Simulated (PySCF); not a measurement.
# C4H6BF at 5 levels of theory: results, times and hardware

C4H6BF (SMILES C=C=CCBF) has 12 atoms, and is taken here as neutral and with spin multiplicity 1. An NMR calculation at the B3LYP/pcSseg-2 level (300 basis functions) took 39 s in PySCF, on 1 thread of an Arm Neoverse V1. Every run below took under a minute.

Neighbour distances include: B–F 1.33 Å, C–C 1.31 to 1.50 Å, B–C 1.57 Å, C–H 1.10 to 1.11 Å. NMR calculations, run with PySCF 2.14.0 (with in-house routines). Settings: pcSseg-2 (300 functions); density fitting. Hardware for each run: 1 thread of an Arm Neoverse V1.

| Method | Mean C shielding (ppm) | Mean H shielding (ppm) | HOMO–LUMO gap (eV) | Wall time |
| --- | --- | --- | --- | --- |
| KT2 | 81.9 | 27.07 | 4.30 | 54 s |
| PBE | 73.1 | 27.01 | 4.27 | 53 s |
| B3LYP | 71.6 | 27.32 | 6.00 | 39 s |
| BHandHLYP | 76.2 | 27.44 | 8.50 | 38 s |
| PBE0 | 76.8 | 27.14 | 6.46 | 39 s |

On like hardware and at like settings, PBE0 took about 0.73 times as long as PBE. A ratio under one can come from fewer iterations or a quieter host.

Times are wall-clock times, each measured once on a shared host, where other jobs can slow it. Results belong to these settings; their convergence is not shown here.
